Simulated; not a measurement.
# Timings for CHClF2Ge: HF and r²SCAN

CHClF2Ge (SMILES F.[F][Ge]#[C]Cl) has 6 atoms, and is taken here as neutral and with spin multiplicity 1. A run at the r²SCAN-D4/def2-SVP level (97 basis functions) needed 2.8 s, on 1 thread of an Arm Neoverse V1. Every run below took under ten seconds.

Neighbour distances: Ge–F 1.91 Å, Ge–C 2.08 Å, C–Cl 1.64 Å, F–H 0.96 Å. No bond of normal length joins CClFGe and HF, which come within 1.70 Å. Single points, computed with an electronic-structure code. Hardware for each run: 1 thread of an Arm Neoverse V1.
- r²SCAN-D4 (def2-SVP, 97 functions; no search from other starts): 2.8 s; energy −2774.74558 hartree, HOMO–LUMO gap 0.69 eV
- HF (STO-3G, 43 functions): 0.38 s; energy −2740.15573 hartree

No ratio is drawn from the two times, since the runs differ in settings.

The r²SCAN-D4/def2-SVP run was launched with `dft run input.yaml --threads 1 --pin off --max-ram 2610MiB --events-out events.jsonl --progress --plain --runs-dir runs`.

Each time is the wall time of a single run on a shared host, where other jobs can slow it. The program was a development build of December 2026, and later builds may differ in speed. Unless noted, its times include a search for a lower state from other starts. Results belong to these settings; their convergence is not shown here.
